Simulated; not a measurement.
# Timings for C2H6AlInO: HF and r²SCAN

C2H6AlInO has 11 atoms, and is taken here as neutral and with spin multiplicity 3, which need not be its ground state. A run at the r²SCAN-D4/def2-SVP level (116 basis functions) needed 2.5 s, on 2 threads of an Intel Xeon 6975P-C (Granite Rapids). Every run below took under ten seconds.

Neighbour distances include: In–C 2.54 Å, Al–O 1.71 Å, C–O 1.29 Å, C–C 1.31 Å. No bond of normal length joins C2H5AlInO and H, which come within 2.30 Å. Single points, computed with an electronic-structure code. Settings: unrestricted. Each run used 2 threads of an Intel Xeon 6975P-C (Granite Rapids).
- r²SCAN-D4 (def2-SVP, 116 functions; no search from other starts; core potential): 2.5 s; energy −587.23760 hartree
- HF (STO-3G, 57 functions): 1.4 s; energy −6073.82129 hartree

No ratio is drawn from the two times, since the runs differ in settings. ⟨S²⟩ of the unrestricted determinant reaches 2.35, against 2.00 for a pure spin state.

The r²SCAN-D4/def2-SVP run was launched with `dft run input.yaml --threads 2 --pin off --max-ram 4350MiB --events-out events.jsonl --progress --plain --runs-dir runs`.

Each time is the wall time of a single run on a shared host, where other jobs can slow it. The program was a development build of December 2026, and later builds may differ in speed. Unless noted, its times include a search for a lower state from other starts. Results belong to these settings; their convergence is not shown here.
